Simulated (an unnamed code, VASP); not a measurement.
# How long does r²SCAN take for RbSn2P3O12?

The system is a periodic cell of composition RbSn2P3O12. A run at the r²SCAN level (36 atoms, 3×3×3 k mesh) took 83 s in the unnamed code, on 1 thread of an AMD EPYC 9R14 (Zen 4).

Cell: 36 atoms, space group R-3, edges of 9.368 Å, angles of 52.8°, 13.43 Å³ per atom. Single points with forces, stress, populations and field gradients, run with the unnamed code. Settings: a 3×3×3 k mesh; no spin polarisation. Hardware for each run: 1 thread of an AMD EPYC 9R14 (Zen 4).

| Method | Basis | Gap (eV) | Pressure (GPa) | Largest force (eV/Å) | Wall time | Notes |
| --- | --- | --- | --- | --- | --- | --- |
| PBE | PAW, 420 eV | 3.83 | 6.7 | 0.633 | 46 s |  |
| r²SCAN | PAW, 500 eV | 4.55 | 0.8 | 0.243 | 83 s | also fields on a grid |

No cost ratio is given, since the runs differ in settings.

The cell is the same as above. Single point with forces, stress and field gradients, run with VASP 6.6.1. Settings: plane waves to 520 eV with PAW (O, P, Rb_sv, Sn_d); a 3×3×3 k mesh; no spin polarisation. r²SCAN result: gap 4.57 eV, pressure 0.2 GPa, largest force 0.039 eV/Å.

The r²SCAN (unnamed code) run was launched with `dft run input.yaml --threads 1 --pin off --max-ram 2560MiB --backend cpu --events-out ev --progress --plain --runs-dir out`.

Times are wall-clock times, each measured once on a shared host, where other jobs can slow it. The unnamed code was a development build of December 2026, and later builds may differ in speed. Gaps are read on the k mesh, which can miss the band edges. The results hold for the settings shown, and need not be converged.
